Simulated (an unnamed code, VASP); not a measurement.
# Timings for Ga4As3P: PBEsol and HSE06

The system is an interface cell of composition Ga4As3P. A run at the HSE06 level (8 atoms, 4×4×1 k mesh) needed 37 min in VASP, with 1 MPI rank on an Intel Xeon.

Cell: 8 atoms, edges of 3.846, 3.846 and 11.481 Å, angles of 90°. Single points with forces and stress, computed with VASP 6.6.1. Settings: plane waves to 400 eV with PAW (As, Ga_d, P); no spin polarisation.
- PBEsol (6×6×2 mesh): 75 s with 1 MPI rank on an Intel Xeon (Emerald Rapids); gap 0.86 eV, largest force 0.021 eV/Å
- HSE06 (4×4×1 mesh): 37 min with 1 MPI rank on an Intel Xeon; gap 1.66 eV, largest force 0.033 eV/Å

No ratio is drawn from the two times, since the runs differ in hardware and settings. The time of HSE06 includes a first step with PBE, which took 32 s.

The cell is the same as above. Single point with forces, populations and analysis of states, computed with the unnamed code. Settings: plane waves to 420 eV with PAW; a 4×4×1 k mesh; no spin polarisation. HSE06 result: gap 1.65 eV, largest force 0.032 eV/Å.

Each step of the HSE06 (VASP) run was launched with `mpirun -np 1 vasp_std > vasp.out`.

Times are wall-clock times, each measured once on a shared host, where other jobs can slow it. Gaps lie between the cell's highest filled and lowest empty level on the k mesh. Results belong to these settings; their convergence is not shown here.
